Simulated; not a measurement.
# Timings for GaAl2: PBE, CCSDTQ and more

GaAl2 has 3 atoms, and is taken here as neutral and with spin multiplicity 2. A run at the CCSDTQ/cc-pVDZ level (63 basis functions) needed 88 s, on one NVIDIA H100 GPU and 2 threads of an AMD EPYC 7R13 (Zen 3). Every run below took under five minutes.

Neighbour distances: Ga–Al 2.49 Å, Al–Al 2.53 Å. Single points, computed with an electronic-structure code.

| Method | Basis | Energy (hartree) | Correlation energy (hartree) | Wall time | Hardware | Notes |
| --- | --- | --- | --- | --- | --- | --- |
| BLYP | cc-pVDZ (63 functions) | −2409.70695 | – | 20 s | 1 thread, AMD EPYC 7R13 (Zen 3) | unrestricted |
| PBE | cc-pVDZ (63 functions) | −2409.07115 | – | 18 s | 1 thread, AMD EPYC 7R13 (Zen 3) | unrestricted |
| r²SCAN | cc-pVDZ (63 functions) | −2409.55447 | – | 94 s | 1 thread, AMD EPYC 7R13 (Zen 3) | unrestricted |
| HF | cc-pVDZ (63 functions) | −2406.99008 | – | 20 s | 1 thread, AMD EPYC 7R13 (Zen 3) | unrestricted |
| B3LYP | cc-pVDZ (63 functions) | −2409.70928 | – | 27 s | 1 thread, AMD EPYC 7R13 (Zen 3) | unrestricted |
| PBE0 | cc-pVDZ (63 functions) | −2409.14579 | – | 15 s | 1 thread, AMD EPYC 7R13 (Zen 3) | unrestricted |
| ωB97M-V | cc-pVDZ (63 functions) | −2409.48681 | – | 19 s | 1 thread, AMD EPYC 7R13 (Zen 3) | unrestricted |
| B2PLYP | cc-pVDZ (63 functions) | −2408.96556 | – | 37 s | 1 thread, AMD EPYC 7R13 (Zen 3) | 24 frozen orbitals; unrestricted |
| RPA@PBE | cc-pVDZ (63 functions) | −2407.26701 | −0.31889 | 21 s | 1 thread, AMD EPYC 7R13 (Zen 3) | 24 frozen orbitals; unrestricted |
| CCSD(T) | cc-pVDZ (63 functions) | −2407.18762 | −0.21746 | 59 s | 1 thread, AMD EPYC 7R13 (Zen 3) | 24 frozen orbitals; restricted open-shell |
| CCSD(T) | cc-pVTZ (111 functions) | −2407.29662 | −0.24342 | 46 s | 1 × NVIDIA H100 + 2 threads, AMD EPYC 7R13 (Zen 3) | 24 frozen orbitals; restricted open-shell; also forces |
| CCSDT(Q) | cc-pVDZ (63 functions) | −2407.19106 | −0.22090 | 1.8 min | 1 thread, AMD EPYC 7R13 (Zen 3) | 24 frozen orbitals; restricted open-shell |
| CCSDTQ | cc-pVDZ (63 functions) | −2407.19107 | −0.22091 | 88 s | 1 × NVIDIA H100 + 2 threads, AMD EPYC 7R13 (Zen 3) | 24 frozen orbitals; restricted open-shell |

No ratio to PBE/cc-pVDZ is drawn for the higher levels, because of different hardware or settings or searches for a lower state. ⟨S²⟩ of the unrestricted determinant reaches 1.87, against 0.75 for a pure spin state. CCSDTQ/cc-pVDZ lies 3.45 millihartree below CCSD(T)/cc-pVDZ.

Another geometry was used too. Neighbour distances: Ga–Al 2.52 Å, Al–Al 2.57 Å. Single points, computed with an electronic-structure code. Settings: def2-TZVP (122 functions); unrestricted; no search from other starts; started from an earlier run. Each run used 2 threads of an Intel Xeon 6975P-C (Granite Rapids).

| Method | Energy (hartree) | Correlation energy (hartree) | Wall time | Notes |
| --- | --- | --- | --- | --- |
| PBE-D4 | −2409.12103 | – | 3.6 s |  |
| MP2 | −2407.33372 | −0.30508 | 11 s | 19 frozen orbitals |

No ratio is drawn from the two times, because of a start from an earlier run. ⟨S²⟩ of the unrestricted determinant reaches 1.85, against 0.75 for a pure spin state.

The CCSDTQ/cc-pVDZ run was launched with `dft run in.yaml --threads 2 --pin off --events-out ev --progress --plain --max-ram 15360MiB --backend cuda --devices 0, --max-vram 18GiB`.

Times are wall-clock times, each measured once on a host shared with other jobs, which makes it rough. Other jobs may have used the GPU too. The times of the program are those of a development build of December 2026. Unless noted, its times include a search for a lower state from other starts. Results belong to these settings; their convergence is not shown here.
